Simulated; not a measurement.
# How long does CCSD(T) take for NaSi2H5?

NaSi2H5 (SMILES [Na][SiH2][SiH3]) has 8 atoms, and is taken here as neutral and with spin multiplicity 1. A run at the CCSD(T)/def2-TZVPP level (186 basis functions) needed 49 s, on 2 threads of an Arm Neoverse V1.

Neighbour distances: Si–Si 2.34 Å, Na–Si 2.75 Å, Si–H 1.49 to 1.50 Å. Single points, run with an electronic-structure code. Settings: def2-TZVPP (186 functions). Hardware for each run: 2 threads of an Arm Neoverse V1.

| Method | Energy (hartree) | Correlation energy (hartree) | HOMO–LUMO gap (eV) | Wall time | Notes |
| --- | --- | --- | --- | --- | --- |
| PBE-D4 | −743.86633 | – | – | 2.5 s |  |
| r²SCAN-D4 | −744.19935 | – | – | 5.5 s |  |
| B3LYP-D4 | −744.35902 | – | – | 3.4 s |  |
| PBE0-D4 | −743.94129 | – | 3.65 | 3.5 s |  |
| ωB97M-V | −744.20748 | – | – | 12 s |  |
| CCSD(T) | −743.13326 | −0.50357 | – | 49 s | 11 frozen orbitals |

With matching settings and hardware, r²SCAN-D4 took about 2.2 times as long as PBE-D4, ωB97M-V about 4.6 times and CCSD(T) about 19 times.

The CCSD(T) run was launched with `dft run in.yaml --threads 2 --pin off --events-out ev --progress --plain --max-ram 4352MiB`.

Times are wall-clock times, each measured once on a shared host, where other jobs can slow it. The program was a development build of December 2026, and later builds may differ in speed. Unless noted, its times include a search for a lower state from other starts. The results hold for the settings shown, and need not be converged.
